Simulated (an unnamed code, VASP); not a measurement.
# The cost of calculations on WGa2Sb4

The system is a crystal of composition WGa2Sb4. A relaxation of cell and atoms at the r²SCAN+rVV10 level (7 atoms, 6×6×6 k mesh) took 2.5 h in VASP, with 1 MPI rank on an Intel Xeon (Emerald Rapids).

Starting cell: 7 atoms, space group I4/mmm, edges of 6.041 Å, angles of 107.8°, 107.8° and 112.8°, 24.18 Å³ per atom. Relaxation of cell and atoms, computed with VASP 6.6.1. Settings: plane waves to 550 eV with PAW (Ga_d, Sb, W_sv); a 6×6×6 k mesh; no spin polarisation. r²SCAN+rVV10 took 2.5 h with 1 MPI rank on an Intel Xeon (Emerald Rapids). Result: relaxed volume 25.06 Å³/atom, no gap.

The time of r²SCAN+rVV10 includes a first relaxation with PBE, which took 25 min.

Starting cell: 7 atoms, space group I4/mmm, edges of 6.454 Å, angles of 115.5°, 115.5° and 98°, 28.70 Å³ per atom. Relaxation of cell and atoms, run with the unnamed code. Settings: plane waves to 420 eV with PAW; a 4×4×4 k mesh; no spin polarisation; PBEsol. Result: relaxed volume 24.18 Å³/atom, no gap.

Each step of the r²SCAN+rVV10 run was launched with `mpirun -np 1 vasp_std > vasp.out`.

Each time is the wall time of a single run on a shared host, where other jobs can slow it. Results belong to these settings; their convergence is not shown here.
